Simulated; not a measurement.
# TaAl6 at 5 levels of theory: results, times and hardware

TaAl6 has 7 atoms, and is taken here with a charge of +1 and with spin multiplicity 5, which need not be its ground state. A run at the PBE0-D4/def2-TZVP level (262 basis functions) took 34 s, on 4 threads of an Arm Neoverse V1, building on an earlier run.

Neighbour distances: Ta–Al 2.58 to 2.70 Å, Al–Al 2.57 to 2.75 Å. Single points, run with an electronic-structure code. Settings: def2-TZVP (262 functions); unrestricted; no search from other starts; core potential; started from an earlier run. Each run used 4 threads of an Arm Neoverse V1.

| Method | Energy (hartree) | Wall time |
| --- | --- | --- |
| PBE-D4 | −1510.62790 | 13 s |
| revPBE-D4 | −1511.15620 | 14 s |
| r²SCAN-D4 | −1511.23644 | 35 s |
| PBE0-D4 | −1510.68347 | 34 s |
| ωB97X-V | −1510.99272 | 88 s |

No ratio to PBE-D4 is drawn for r²SCAN-D4, PBE0-D4 or ωB97X-V, because of a start from an earlier run.

The PBE0-D4 run was launched with `dft run in.yaml --threads 4 --pin off --events-out ev --progress --plain --max-ram 4787MiB`.

Each time is the wall time of a single run on a host shared with other jobs, which makes it rough. The program was a development build of December 2026, and later builds may differ in speed. The results hold for the settings shown, and need not be converged.
